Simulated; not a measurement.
# Sn2Te at 2 levels of theory: results, times and hardware

The system is a periodic cell of composition Sn2Te. A run at the r²SCAN level (6 atoms, 6×6×6 k mesh) needed 27 s, on 1 thread of an Intel Xeon 6975P-C (Granite Rapids). Every run below took under five minutes.

Cell: 6 atoms, edges of 6.555, 6.148 and 6.552 Å, angles of 62.1°, 55.9° and 62°, 30.89 Å³ per atom. Single points with forces and stress, computed with an electronic-structure code. Settings: a 6×6×6 k mesh; no spin polarisation. Hardware for each run: 1 thread of an Intel Xeon 6975P-C (Granite Rapids).
- PBE (plane waves to 420 eV with PAW; also bands on a path, DOS, Bader charges and populations): 77 s; no gap, pressure 0.0 GPa
- r²SCAN (plane waves to 500 eV with PAW): 27 s; no gap, pressure −0.8 GPa

No ratio is drawn from the two times, since the runs differ in settings.

The r²SCAN run was launched with `dft run input.yaml --threads 1 --pin off --max-ram 2560MiB --backend cpu --events-out ev --progress --plain --runs-dir out`.

Each time is the wall time of a single run on a host shared with other jobs, which makes it rough. The times of the program are those of a development build of December 2026. Results belong to these settings; their convergence is not shown here.
